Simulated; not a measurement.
# Timings for MgSO2: PBE0 and CCSD(T)

MgSO2 (SMILES [O]1[Mg-]2[O][S+]12) has 4 atoms, and is taken here as neutral and with spin multiplicity 3, which need not be its ground state. A run at the CCSD(T)/def2-TZVPP level (136 basis functions) needed 95 s, on 2 threads of an Arm Neoverse V1.

Neighbour distances: Mg–S 2.62 Å, S–O 1.53 Å, Mg–O 2.06 Å. Single points, run with an electronic-structure code. Settings: unrestricted. Hardware for each run: 2 threads of an Arm Neoverse V1.
- PBE0 (def2-TZVPD, 161 functions; also forces): 5.7 s; energy −748.41803 hartree, dipole 0.56 D
- CCSD(T) (def2-TZVPP, 136 functions; 8 frozen orbitals): 95 s; energy −747.82658 hartree, correlation energy −0.85279 hartree

No cost ratio is given, since the runs differ in settings.

The CCSD(T)/def2-TZVPP run was launched with `dft run input.yaml --threads 2 --pin off --max-ram 4350MiB --events-out events.jsonl --progress --plain --runs-dir runs`.

Times are wall-clock times, each measured once on a shared host, where other jobs can slow it. The times of the program are those of a development build of December 2026. Unless noted, its times include a search for a lower state from other starts. The results hold for the settings shown, and need not be converged.
